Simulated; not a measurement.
# How long does CCSD(T) take for CH6Sn2?

CH6Sn2 (SMILES [CH3][Sn][SnH3]) has 9 atoms, and is taken here as neutral and with spin multiplicity 1. A run at the CCSD(T)/def2-SVP level (96 basis functions) needed 20 s, on 1 thread of an Arm Neoverse V1. Every run below took under a minute.

Neighbour distances: Sn–Sn 2.88 Å, Sn–C 2.21 Å, Sn–H 1.72 to 1.73 Å, C–H 1.10 Å. Single points, run with an electronic-structure code. Settings: core potential. Each one ran with 1 thread of an Arm Neoverse V1.

| Method | Basis | Energy (hartree) | Correlation energy (hartree) | Wall time | Notes |
| --- | --- | --- | --- | --- | --- |
| MP2 | def2-TZVPP (215 functions) | −468.88035 | −0.82952 | 11 s | 9 frozen orbitals |
| CCSD(T) | def2-SVP (96 functions) | −468.41488 | −0.42469 | 20 s | 9 frozen orbitals |

No cost ratio is given, since the runs differ in settings.

Another geometry was used too. Neighbour distances: Sn–Sn 3.37 Å, Sn–C 2.24 Å, Sn–H 1.79 to 2.07 Å, C–H 1.09 Å. Single point, computed with an electronic-structure code. Settings: def2-SVP (96 functions); no search from other starts; core potential. r²SCAN-D4 took 3.6 s on 1 thread of an Arm Neoverse V1. Result: energy −470.36807 hartree.

The CCSD(T)/def2-SVP run was launched with `dft run input.yaml --threads 1 --pin off --max-ram 2610MiB --events-out events.jsonl --progress --plain --runs-dir runs`.

Times are wall-clock times, each measured once on a host shared with other jobs, which makes it rough. The program was a development build of December 2026, and later builds may differ in speed. Unless noted, its times include a search for a lower state from other starts. The results hold for the settings shown, and need not be converged.
